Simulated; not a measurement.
Timings for Li4O2: PBE, CCSD(T) and more

Li4O2 has 6 atoms, and is taken here as neutral and with spin multiplicity 1. A run at the CCSD(T)/def2-TZVPP level (138 basis functions) needed 14 s, on 4 threads of an Arm Neoverse V1, building on an earlier run. Every run below took under a minute.

Neighbour distances: Li–O 1.65 to 1.90 Å, Li–Li 2.17 Å. Single points, run with an electronic-structure code. Settings: no search from other starts; started from an earlier run. Each run used 4 threads of an Arm Neoverse V1.

Method     Basis                       Energy (hartree)  Correlation energy (hartree)  HOMO–LUMO gap (eV)  Dipole (D)  Wall time  Notes
PBE-D4     def2-TZVP (118 functions)   −180.50771        –                             0.57                9.65        0.90 s     also forces
B97M-V     def2-TZVP (118 functions)   −180.79484        –                             0.84                –           2.7 s
r²SCAN-D4  def2-TZVP (118 functions)   −180.65594        –                             1.16                –           1.5 s
HF         def2-TZVP (118 functions)   −179.70417        –                             7.32                –           0.30 s
PBE0-D4    def2-TZVP (118 functions)   −180.50580        –                             2.40                –           0.95 s
CCSD(T)    def2-TZVPP (138 functions)  −180.42764        −0.72109                      –                   –           14 s       2 frozen orbitals

No ratio to PBE-D4/def2-TZVP is drawn for the higher levels, since the runs differ in settings.

The CCSD(T)/def2-TZVPP run was launched with:
    dft run in.yaml --threads 4 --pin off --events-out ev --progress --plain --max-ram 3916MiB

Each time is the wall time of a single run on a host shared with other jobs, which makes it rough. The program was a development build of December 2026, and later builds may differ in speed. The results hold for the settings shown, and need not be converged.
